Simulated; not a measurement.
# Sr2ZrTiO6: results and run times by method

The system is a crystal of composition Sr2ZrTiO6. A run at the HSE06 level (10 atoms, 4×4×2 k mesh) finished in 89 s, on one NVIDIA H100 GPU and 2 threads of an AMD EPYC 7R13 (Zen 3).

Cell: 10 atoms, space group P4/mmm, edges of 4.048, 4.048 and 8.027 Å, angles of 90°, 13.15 Å³ per atom. Single points with forces, stress and bands on a path, run with an electronic-structure code. Settings: no spin polarisation.

| Method | Basis | k mesh | Gap (eV) | Pressure (GPa) | Largest force (eV/Å) | Wall time | Hardware |
| --- | --- | --- | --- | --- | --- | --- | --- |
| PBE | PAW, 420 eV | 6×6×4 | 1.89 | 3.4 | 0.098 | 8.9 s | 2 threads, AMD EPYC 7R13 (Zen 3) |
| r²SCAN | PAW, 500 eV | 6×6×4 | 2.26 | 0.0 | 0.000 | 11 s | 2 threads, AMD EPYC 7R13 (Zen 3) |
| HSE06 | PAW, 420 eV | 4×4×2 | 3.34 | −1.5 | 0.124 | 89 s | 1 × NVIDIA H100 + 2 threads, AMD EPYC 7R13 (Zen 3) |
| PBE0 | PAW, 420 eV | 4×4×2 | 4.09 | −1.5 | 0.135 | 83 s | 1 × NVIDIA H100 + 2 threads, AMD EPYC 7R13 (Zen 3) |

No ratio to PBE is drawn for r²SCAN, HSE06 or PBE0, since the runs differ in hardware or settings.

Starting cell: 10 atoms, space group P4/mmm, edges of 4.075, 4.075 and 8.081 Å, angles of 90°, 13.42 Å³ per atom. Relaxations of cell and atoms, run with an electronic-structure code. Settings: a 6×6×4 k mesh; no spin polarisation. Hardware for each run: 4 threads of an Arm Neoverse V1.

| Method | Basis | Relaxed volume (Å³/atom) | Gap (eV) | Wall time | Notes |
| --- | --- | --- | --- | --- | --- |
| PBEsol | PAW, 420 eV | 12.99 | 1.84 | 28 s |  |
| r²SCAN | PAW, 500 eV | 13.15 | 2.26 | 54 s | also fields on a grid |

No cost ratio is given, since the runs differ in settings.

The r²SCAN (relaxation) run was launched with `dft run input.yaml --threads 4 --pin off --max-ram 6451MiB --backend cpu --events-out ev --progress --plain --runs-dir out`.

Times are wall-clock times, each measured once on a shared host, where other jobs can slow it. Other jobs may have used the GPU too. The times of the program are those of a development build of December 2026. Gaps are read on the k mesh, which can miss the band edges. The results hold for the settings shown, and need not be converged.
